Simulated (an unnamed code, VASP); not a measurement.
# What PBEsol and r²SCAN cost for K8Ta5Nb3O24

The system is a periodic cell of composition K8Ta5Nb3O24. A run at the r²SCAN level (40 atoms, 1×1×1 shifted k mesh) took 41 min in VASP, with 1 MPI rank on an Intel Xeon Platinum 8259CL (Cascade Lake).

Cell: 40 atoms, space group Cm, edges of 7.983 Å, angles of 90°, 12.72 Å³ per atom. Single points with forces and stress, run with VASP 6.6.1. Settings: plane waves to 520 eV with PAW (K_sv, Nb_sv, O, Ta_pv); a 1×1×1 shifted k mesh; no spin polarisation; symmetry off. Hardware for each run: 1 MPI rank on an Intel Xeon Platinum 8259CL (Cascade Lake).

| Method | Gap (eV) | Pressure (GPa) | Largest force (eV/Å) | Wall time |
| --- | --- | --- | --- | --- |
| PBEsol | 2.84 | 0.5 | 0.234 | 13 min |
| r²SCAN | 3.28 | 1.6 | 0.158 | 41 min |

No ratio is drawn from the two times, because of possibly different loads on the hosts. From PBEsol to r²SCAN the gap goes from 2.84 to 3.28 eV. The time of r²SCAN includes a first step with PBE, which took 12 min.

The cell is the same as above. Single point with forces, populations and analysis of states, computed with the unnamed code. Settings: plane waves to 500 eV with PAW; a 1×1×1 shifted k mesh; no spin polarisation; symmetry off. r²SCAN result: gap 3.41 eV, largest force 0.103 eV/Å.

Each step of the r²SCAN (VASP) run was launched with `mpirun -np 1 vasp_std > vasp.out`.

Times are wall-clock times, each measured once on a host shared with other jobs, which makes it rough. The unnamed code was a development build of December 2026. Gaps are read on the k mesh, which can miss the band edges. The 1×1×1 mesh is coarse, and a denser one would cost more. The results hold for the settings shown, and need not be converged.
